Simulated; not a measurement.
# How long does CCSD(T) take for B2H2O?

B2H2O has 5 atoms, and is taken here as neutral and with spin multiplicity 1. A run at the CCSD(T)/def2-TZVPP level (121 basis functions) took 4.9 s, on 2 threads of an Arm Neoverse V2.

Neighbour distances: B–O 1.35 Å, B–B 1.78 Å, O–H 0.96 Å, B–H 1.21 Å. Single points, computed with an electronic-structure code. Settings: def2-TZVPP (121 functions). Each one ran with 2 threads of an Arm Neoverse V2.
- PBE-D4: 1.2 s; energy −125.87254 hartree
- r²SCAN-D4: 1.8 s; energy −125.95945 hartree
- B3LYP-D4: 0.75 s; energy −126.05826 hartree
- PBE0-D4: 0.75 s; energy −125.88485 hartree, HOMO–LUMO gap 2.70 eV
- ωB97M-V: 2.8 s; energy −125.99845 hartree
- CCSD(T) (3 frozen orbitals): 4.9 s; energy −125.78401 hartree, correlation energy −0.44694 hartree

With matching settings and hardware, r²SCAN-D4 took about 1.5 times as long as PBE-D4, ωB97M-V about 2.3 times and CCSD(T) about 4.1 times. No ratio to PBE-D4 is drawn for B3LYP-D4 or PBE0-D4, because of a very short run.

The CCSD(T) run was launched with `dft run in.yaml --threads 2 --pin off --events-out ev --progress --plain --max-ram 4352MiB`.

Times are wall-clock times, each measured once on a host shared with other jobs, which makes it rough. The times of the program are those of a development build of December 2026. Unless noted, its times include a search for a lower state from other starts. Results belong to these settings; their convergence is not shown here.
